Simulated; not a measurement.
How long does PBE0 take for Si2NH3Se?

Si2NH3Se (SMILES [NH+]1=[Si-][Se][SiH2]1) has 7 atoms, and is taken here as neutral and with spin multiplicity 3, which need not be its ground state. A run at the PBE0/def2-TZVPD level (207 basis functions) needed 62 s, on 1 thread of an Intel Xeon at 2.5 GHz (Skylake/Cascade Lake). Every run below took under five minutes.

Neighbour distances: Si–Se 2.29 to 2.38 Å, Si–N 1.75 to 1.76 Å, Si–H 1.49 Å, N–H 1.02 Å. Single point, computed with an electronic-structure code. Settings: def2-TZVPD (207 functions); unrestricted. PBE0 took 62 s on 1 thread of an Intel Xeon at 2.5 GHz (Skylake/Cascade Lake). Result: energy −3036.53665 hartree.

Another geometry was used too. Neighbour distances: Si–Se 2.28 to 2.41 Å, Si–N 1.74 Å, Si–H 1.46 Å, N–H 1.01 Å. Single point, run with an electronic-structure code. Settings: def2-SVP (97 functions); unrestricted; no search from other starts. r²SCAN-D4 took 11 s on 1 thread of an Intel Xeon at 2.5 GHz (Skylake/Cascade Lake). Result: energy −3036.46902 hartree.

The PBE0/def2-TZVPD run was launched with:
    dft run input.yaml --threads 1 --pin off --max-ram 2610MiB --events-out events.jsonl --progress --plain --runs-dir runs

Each time is the wall time of a single run on a shared host, where other jobs can slow it. The program was a development build of December 2026, and later builds may differ in speed. Unless noted, its times include a search for a lower state from other starts. Results belong to these settings; their convergence is not shown here.
